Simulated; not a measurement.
The cost of calculations on CH5GeInO

CH5GeInO has 9 atoms, and is taken here as neutral and with spin multiplicity 1. A run at the r²SCAN-D4/def2-SVP level (111 basis functions) finished in 2.1 s, on 2 threads of an Intel Xeon at 2.7 GHz. Every run below took under ten seconds.

Neighbour distances include: In–Ge 3.05 Å, In–O 2.37 Å, In–C 2.20 Å, Ge–O 1.61 Å. Single points, computed with an electronic-structure code. Each run used 2 threads of an Intel Xeon at 2.7 GHz.

Method     Basis                     Energy (hartree)  Wall time  Notes
r²SCAN-D4  def2-SVP (111 functions)  −2383.10492       2.1 s      no search from other starts; core potential
HF         STO-3G (60 functions)     −7848.76653       1.1 s

No ratio is drawn from the two times, since the runs differ in settings.

The r²SCAN-D4/def2-SVP run was launched with:
    dft run input.yaml --threads 2 --pin off --max-ram 4350MiB --events-out events.jsonl --progress --plain --runs-dir runs

Times are wall-clock times, each measured once on a host shared with other jobs, which makes it rough. The program was a development build of December 2026, and later builds may differ in speed. Unless noted, its times include a search for a lower state from other starts. The results hold for the settings shown, and need not be converged.
